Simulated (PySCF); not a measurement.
C4H5BO at 5 levels of theory: results, times and hardware

C4H5BO (SMILES Bc1ccco1) has 11 atoms, and is taken here as neutral and with spin multiplicity 1. An NMR calculation at the B3LYP/pcSseg-2 level (286 basis functions) took 30 s in PySCF, on 1 thread of an Arm Neoverse V1. Every run below took under a minute.

Neighbour distances include: C–O 1.33 to 1.38 Å, C–C 1.37 to 1.41 Å, B–C 1.51 Å, C–H 1.09 Å. NMR calculations, computed with PySCF 2.14.0 (with in-house routines). Settings: pcSseg-2 (286 functions); density fitting. Each one ran with 1 thread of an Arm Neoverse V1.

Method  Mean C shielding (ppm)  Mean H shielding (ppm)  HOMO–LUMO gap (eV)  Wall time
BLYP    23.8                    24.43                   3.50                48 s
PBE     28.7                    24.12                   3.52                48 s
B3LYP   26.4                    24.40                   4.90                30 s
B97-2   34.4                    24.37                   5.04                36 s
PBE0    31.8                    24.15                   5.28                36 s

With matching settings and hardware, PBE0 took about 0.74 times as long as PBE. A ratio under one can come from fewer iterations or a quieter host.

Each time is the wall time of a single run on a shared host, where other jobs can slow it. Results belong to these settings; their convergence is not shown here.
